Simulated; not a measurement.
# Timings for AlGeSiH5: HF and r²SCAN

AlGeSiH5 has 8 atoms, and is taken here as neutral and with spin multiplicity 1. A run at the r²SCAN-D4/def2-SVP level (93 basis functions) finished in 1.7 s, on 2 threads of an Intel Xeon Platinum 8259CL (Cascade Lake). Every run below took under ten seconds.

Neighbour distances include: Ge–Si 2.44 Å, Al–Ge 2.69 Å, Al–Si 2.83 Å, Si–H 1.52 Å. Single points, run with an electronic-structure code. Each one ran with 2 threads of an Intel Xeon Platinum 8259CL (Cascade Lake).

| Method | Basis | Energy (hartree) | HOMO–LUMO gap (eV) | Wall time | Notes |
| --- | --- | --- | --- | --- | --- |
| r²SCAN-D4 | def2-SVP (93 functions) | −2611.32168 | 1.47 | 1.7 s | no search from other starts |
| HF | STO-3G (41 functions) | −2579.08292 | – | 0.30 s |  |

No cost ratio is given, since the runs differ in settings.

The r²SCAN-D4/def2-SVP run was launched with `dft run input.yaml --threads 2 --pin off --max-ram 4350MiB --events-out events.jsonl --progress --plain --runs-dir runs`.

Times are wall-clock times, each measured once on a host shared with other jobs, which makes it rough. The times of the program are those of a development build of December 2026. Unless noted, its times include a search for a lower state from other starts. Results belong to these settings; their convergence is not shown here.
